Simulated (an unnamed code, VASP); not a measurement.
# What HSE06 cost for Li16BrCl15

The system is a periodic cell of composition Li16BrCl15. A run at the HSE06 level (64 atoms, 1×1×1 k mesh) needed 6.7 min in VASP, on one NVIDIA H100 GPU and 4 MPI ranks on an AMD EPYC 7R13 (Zen 3).

Cell: 64 atoms, edges of 10.178 Å, angles of 90°, 16.47 Å³ per atom. Single point with forces, stress and fields on a grid, run with VASP 6.6.1. Settings: plane waves to 650 eV with PAW (Br, Cl, Li_sv); a 1×1×1 k mesh; no spin polarisation. HSE06 (PRECFOCK = Fast) took 6.7 min on one NVIDIA H100 GPU and 4 MPI ranks on an AMD EPYC 7R13 (Zen 3). Result: gap 7.54 eV, pressure 1.1 GPa, largest force 0.015 eV/Å.

The time of HSE06 includes a first step with PBE, which took 1.9 min. A busy host probably lengthened the run of HSE06.

Starting cell: 64 atoms, edges of 10.174 Å, angles of 90°, 16.46 Å³ per atom. Relaxation of the atoms and part of the cell, run with the unnamed code. Further output: populations. Settings: plane waves to 420 eV with PAW; a 1×1×1 shifted k mesh; no spin polarisation; symmetry off; PBEsol. Result: relaxed volume 16.47 Å³/atom, gap 6.57 eV.

Each step of the HSE06 run was launched with `mpirun -np 4 vasp_gam > vasp.out`.

Each time is the wall time of a single run on a host shared with other jobs, which makes it rough. Other jobs may have used the GPU too. The unnamed code was a development build of December 2026. Gaps are read on the k mesh, which can miss the band edges. Results belong to these settings; their convergence is not shown here.
